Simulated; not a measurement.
# What PBEsol and r²SCAN cost for TiCo

The system is a crystal of composition TiCo. A relaxation of cell and atoms at the r²SCAN level (4 atoms, 14×14×8 k mesh) needed 9.6 min, on 1 thread of an Arm Neoverse V1.

Starting cell: 4 atoms, space group P4/nmm, edges of 3.003, 3.003 and 6.059 Å, angles of 90°, 13.66 Å³ per atom. Relaxation of cell and atoms, computed with an electronic-structure code. Further output: populations. Settings: plane waves to 500 eV with PAW; a 14×14×8 k mesh; spin-polarised. r²SCAN took 9.6 min on 1 thread of an Arm Neoverse V1. Result: relaxed volume 13.68 Å³/atom, no gap, net moment 2.49 μB.

Starting cell: 4 atoms, space group P4/nmm, edges of 3.000, 3.000 and 5.779 Å, angles of 90°, 13.00 Å³ per atom. Relaxation of cell and atoms, computed with an electronic-structure code. Further output: populations. Settings: plane waves to 420 eV with PAW; a 14×14×8 k mesh; spin-polarised. PBEsol took 4.9 min on 1 thread of an Arm Neoverse N1. Result: relaxed volume 13.01 Å³/atom, no gap, net moment 2.02 μB.

The r²SCAN run was launched with `dft run input.yaml --threads 1 --pin off --max-ram 2560MiB --backend cpu --events-out ev --progress --plain --runs-dir out`.

Each time is the wall time of a single run on a host shared with other jobs, which makes it rough. The program was a development build of December 2026, and later builds may differ in speed. With spin, its times can include a search for a lower state. Some runs may not have reached the lowest state. The results hold for the settings shown, and need not be converged.
